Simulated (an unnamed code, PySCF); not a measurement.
# What CCSD(T) cost for C6H6O

C6H6O (SMILES Oc1ccccc1) has 13 atoms, and is taken here as neutral and with spin multiplicity 1. A run at the CCSD(T)/def2-TZVPP level (301 basis functions) finished in 6.0 s in the unnamed code, on one NVIDIA H100 GPU and 2 threads of an AMD EPYC 7R13 (Zen 3).

Neighbour distances: C–O 1.36 Å, C–C 1.38 to 1.39 Å, O–H 0.96 Å, C–H 1.08 to 1.09 Å. Single points, computed with the unnamed code. Each run used one NVIDIA H100 GPU and 2 threads of an AMD EPYC 7R13 (Zen 3).

| Method | Basis | Energy (hartree) | Correlation energy (hartree) | HOMO–LUMO gap (eV) | Dipole (D) | Wall time | Notes |
| --- | --- | --- | --- | --- | --- | --- | --- |
| BLYP-D4 | def2-TZVPP (301 functions) | −307.50570 | – | 4.33 | – | 6.0 s |  |
| revPBE-D4 | def2-TZVPP (301 functions) | −307.54260 | – | 4.36 | – | 7.0 s |  |
| B97M-V | def2-TZVPP (301 functions) | −307.58309 | – | 4.76 | – | 9.0 s |  |
| r²SCAN-D4 | def2-TZVPP (301 functions) | −307.42127 | – | 4.70 | 1.29 | 6.5 s | also forces |
| BHLYP-D4 | def2-TZVPP (301 functions) | −307.42260 | – | 8.16 | – | 6.0 s |  |
| HSE06-D4 | def2-TZVPP (301 functions) | −307.22381 | – | 5.51 | – | 11 s |  |
| PBE0-D4 | def2-TZVPP (301 functions) | −307.24102 | – | 6.28 | – | 6.0 s |  |
| PBE-QIDH | def2-TZVPP (301 functions) | −307.17932 | – | – | – | 4.0 s | 7 frozen orbitals |
| MP2 | def2-QZVPP (579 functions) | −306.95360 | −1.26005 | – | – | 6.5 s | 7 frozen orbitals |
| RPA@PBE | def2-TZVPP (301 functions) | −307.46931 | −1.85185 | – | – | 5.5 s | 7 frozen orbitals |
| CCSD(T) | def2-TZVPP (301 functions) | −306.94345 | −1.26301 | – | – | 6.0 s | 7 frozen orbitals |

No ratio to BLYP-D4/def2-TZVPP is drawn for the higher levels, because of different settings or a GPU on a shared host.

Neighbour distances: C–O 1.36 Å, C–C 1.38 to 1.39 Å, O–H 0.96 Å, C–H 1.08 to 1.09 Å. Single points, run with PySCF 2.14.0. Settings: density fitting. Hardware for each run: 2 threads of an Intel Xeon 6975P-C (Granite Rapids).

| Method | Basis | Energy (hartree) | Correlation energy (hartree) | HOMO–LUMO gap (eV) | Dipole (D) | Notes |
| --- | --- | --- | --- | --- | --- | --- |
| PBE-D4 | def2-TZVPPD (364 functions) | −307.22285 | – | 4.33 | 1.24 |  |
| r²SCAN-D4 | def2-TZVPPD (364 functions) | −307.42251 | – | 4.69 | 1.26 |  |
| PBE0-D4 | def2-TZVPPD (364 functions) | −307.24240 | – | 6.26 | 1.27 |  |
| B2PLYP | def2-TZVPPD (364 functions) | −307.33796 | – | – | – | 7 frozen orbitals |
| MP2 | def2-TZVPPD (364 functions) | −306.86645 | −1.18527 | – | – | 7 frozen orbitals |
| CCSD(T) | def2-SVPD (191 functions) | −306.43331 | −1.08579 | – | – | 7 frozen orbitals |

The CCSD(T)/def2-TZVPP run was launched with `dft run in.yaml --threads 2 --pin off --events-out ev --progress --plain --max-ram 32768MiB --backend cuda --devices 0, --max-vram 18GiB`.

Times are wall-clock times, each measured once on a host shared with other jobs, which makes it rough. Other jobs may have used the GPU too. The times of the unnamed code are those of a development build of December 2026. Unless noted, its times include a search for a lower state from other starts. Results belong to these settings; their convergence is not shown here.
